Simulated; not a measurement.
How long does PBE0 take for C2H6CuO2?

C2H6CuO2 has 11 atoms, and is taken here with a charge of −1 and with spin multiplicity 3, which need not be its ground state. A run at the PBE0-D4/def2-TZVPD level (256 basis functions) finished in 28 s, on 4 threads of an Arm Neoverse V1. Every run below took under a minute.

Neighbour distances: Cu–O 1.85 Å, C–O 1.38 Å, C–H 1.13 Å. Single points, computed with an electronic-structure code. Settings: def2-TZVPD (256 functions); unrestricted; no search from other starts. Hardware for each run: 4 threads of an Arm Neoverse V1.

Method     Energy (hartree)  Wall time  Notes
PBE-D4     −1870.34206       9.5 s      started from an earlier run
r²SCAN-D4  −1870.70459       38 s       started from an earlier run
PBE0-D4    −1870.33003       28 s

No ratio to PBE-D4 is drawn for r²SCAN-D4 or PBE0-D4, because of different settings or a start from an earlier run. The highest filled level lies above zero in at least one run, where the extra charge is then held only by the finite basis.

The PBE0-D4 run was launched with:
    dft run in.yaml --threads 4 --pin off --events-out ev --progress --plain --max-ram 4787MiB

Times are wall-clock times, each measured once on a host shared with other jobs, which makes it rough. The times of the program are those of a development build of December 2026. The results hold for the settings shown, and need not be converged.
